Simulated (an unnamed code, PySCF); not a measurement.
# C5H5N3O3Si: results and run times by method

C5H5N3O3Si has 17 atoms, and is taken here as neutral and with spin multiplicity 1. A run at the RPA@PBE/def2-SVP level (197 basis functions) finished in 6.5 s in the unnamed code, on 4 threads of an Arm Neoverse V2, building on an earlier run.

Neighbour distances include: Si–N 1.71 Å, Si–C 1.85 Å, C–O 1.17 Å, C–N 1.20 Å. Single points, computed with the unnamed code. Settings: no search from other starts. Each one ran with 4 threads of an Arm Neoverse V2.

| Method | Basis | Energy (hartree) | Correlation energy (hartree) | HOMO–LUMO gap (eV) | Wall time | Notes |
| --- | --- | --- | --- | --- | --- | --- |
| PBE-D4 | def2-SVP (197 functions) | −871.83143 | – | 6.36 | 2.7 s | started from an earlier run |
| r²SCAN-D4 | def2-TZVP (408 functions) | −873.06743 | – | 6.91 | 12 s | started from an earlier run |
| HF | STO-3G (69 functions) | −858.33580 | – | 16.96 | 0.40 s |  |
| PBE0-D4 | def2-SVP (197 functions) | −871.85256 | – | 8.77 | 4.7 s | started from an earlier run |
| MP2 | def2-SVP (197 functions) | −870.50194 | −1.73552 | – | 3.7 s | 16 frozen orbitals; started from an earlier run |
| RPA@PBE | def2-SVP (197 functions) | −871.26538 | −2.61643 | – | 6.5 s | 16 frozen orbitals; started from an earlier run |

No ratio to PBE-D4/def2-SVP is drawn for the higher levels, because of different settings or a start from an earlier run.

Neighbour distances include: Si–N 1.71 Å, Si–C 1.85 Å, C–O 1.17 Å, C–N 1.20 Å. NMR calculations, run with PySCF 2.14.0 (with in-house routines). Settings: pcSseg-1 (236 functions); density fitting. Hardware for each run: 2 threads of an AMD EPYC 9R45 (Zen 5).

| Method | Mean C shielding (ppm) | Mean H shielding (ppm) | HOMO–LUMO gap (eV) | Notes |
| --- | --- | --- | --- | --- |
| KT2 | 110.2 | 30.25 | 6.44 |  |
| PBE0 | 106.2 | 30.38 | 8.81 | also field gradients and fields on a grid |

The RPA@PBE/def2-SVP run was launched with `dft run in.yaml --threads 4 --pin off --events-out ev --progress --plain --max-ram 6963MiB`.

Each time is the wall time of a single run on a shared host, where other jobs can slow it. The unnamed code was a development build of December 2026, and later builds may differ in speed. The results hold for the settings shown, and need not be converged.
